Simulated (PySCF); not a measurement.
# What ωB97X and PBE0 cost for C5H14N2

C5H14N2 (SMILES CCC(C)NNC) has 21 atoms, and is taken here as neutral and with spin multiplicity 1. An NMR calculation at the PBE0/pcSseg-1 level (189 basis functions) needed 33 s in PySCF, on 1 thread of an Arm Neoverse V1. Every run below took under a minute.

Neighbour distances include: N–N 1.42 Å, C–N 1.45 to 1.46 Å, C–C 1.52 to 1.53 Å, N–H 1.02 Å. NMR calculation with field gradients, run with PySCF 2.14.0 (with in-house routines). Settings: pcSseg-1 (189 functions); density fitting. PBE0 took 33 s on 1 thread of an Arm Neoverse V1. Result: mean C shielding 152.9 ppm, mean H shielding 29.93 ppm, HOMO–LUMO gap 7.61 eV.

Another geometry was used too. Neighbour distances include: N–N 1.40 Å, C–N 1.44 to 1.45 Å, C–C 1.52 to 1.53 Å, N–H 1.02 Å. Single point, computed with PySCF 2.14.0 (with in-house routines). Settings: ma-def2-SVP (196 functions); density fitting; continuum solvent, acetonitrile. ωB97X-D3(BJ) took 24 s on 1 thread of an Arm Neoverse N1. Result: energy −308.38348 hartree, HOMO–LUMO gap 10.63 eV, dipole 1.87 D.

Each time is the wall time of a single run on a shared host, where other jobs can slow it. Results belong to these settings; their convergence is not shown here.
